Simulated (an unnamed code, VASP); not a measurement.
# Li2NH at 8 levels of theory: results, times and hardware

The system is a crystal of composition Li2NH. A run at the G₀W₀@PBE level (4 atoms, 4×4×4 k mesh) needed 17 s in the unnamed code, on 2 threads of an Arm Neoverse V1.

Cell: 4 atoms, space group R3m, edges of 3.630 Å, angles of 58.7°, 8.21 Å³ per atom. Single points, computed with the unnamed code. Settings: no spin polarisation.

| Method | Basis | k mesh | Gap (eV) | Pressure (GPa) | Largest force (eV/Å) | Correlation energy (eV/atom) | Wall time | Hardware | Notes |
| --- | --- | --- | --- | --- | --- | --- | --- | --- | --- |
| PBE | PAW, 420 eV | 8×8×8 | 2.70 | 1.9 | 0.295 | – | 1.6 s | 2 threads, Arm Neoverse V1 | also forces, stress and bands on a path |
| r²SCAN | PAW, 500 eV | 8×8×8 | 3.23 | 0.0 | 0.000 | – | 3.1 s | 2 threads, Arm Neoverse V1 | also forces and stress |
| HSE06 | PAW, 420 eV | 4×4×4 | 4.02 | −0.5 | 0.092 | – | 4.0 s | 4 threads, Arm Neoverse V1 | also forces, stress and fields on a grid |
| PBE0 | PAW, 420 eV | 6×6×6 | 4.73 | −0.5 | 0.089 | – | 27 s | 2 threads, Arm Neoverse V2 | also forces, stress and bands on a path |
| RPA@PBE | norm-conserving potentials, 1240 eV | 4×4×4 | – | – | – | −4.275 | 2.9 min | 1 × NVIDIA H100 + 4 threads, AMD EPYC 7R13 (Zen 3) | response to 410 eV, extrapolated |
| G₀W₀@HSE06 | PAW, 420 eV | 4×4×4 | 5.21 | – | – | – | 42 s | 2 threads, Arm Neoverse V1 | 123 empty bands; screening to 140 eV; contour deformation |
| G₀W₀@LDA | PAW, 420 eV | 4×4×4 | 4.43 | – | – | – | 17 s | 2 threads, Arm Neoverse V1 | 123 empty bands; screening to 140 eV; contour deformation |
| G₀W₀@PBE | PAW, 420 eV | 4×4×4 | 4.45 | – | – | – | 17 s | 2 threads, Arm Neoverse V1 | 123 empty bands; screening to 140 eV; contour deformation |

No ratio to PBE is drawn for the higher levels, since the runs differ in hardware or settings. The 5.21 eV of G₀W₀@HSE06 is a quasiparticle gap; its starting point has 4.02 eV.

Starting cell: 4 atoms, space group R3m, edges of 3.664 Å, angles of 58.7°, 8.44 Å³ per atom. Relaxation of cell and atoms, computed with VASP 6.6.1. Settings: plane waves to 830 eV with PAW (H, Li_sv, N); an 8×8×8 k mesh; no spin polarisation. r²SCAN result: relaxed volume 8.21 Å³/atom, gap 3.30 eV.

r²SCAN includes a first relaxation with PBE.

Starting cell: 4 atoms, space group R3m, edges of 3.630 Å, angles of 58.7°, 8.21 Å³ per atom. Relaxation of cell and atoms, computed with the unnamed code. Further output: fields on a grid. Settings: plane waves to 420 eV with PAW; a 6×6×6 k mesh; no spin polarisation. HSE06 took 56 s on 2 threads of an Arm Neoverse V2. Result: relaxed volume 8.15 Å³/atom, gap 4.06 eV.

The G₀W₀@PBE run was launched with `dft run input.yaml --threads 2 --pin off --max-ram 3686MiB --backend cpu --events-out ev --progress --plain --runs-dir out`.

Times are wall-clock times, each measured once on a shared host, where other jobs can slow it. Other jobs may have used the GPU too. The times of the unnamed code are those of a development build of December 2026. Gaps are read on the k mesh, which can miss the band edges. The results hold for the settings shown, and need not be converged.
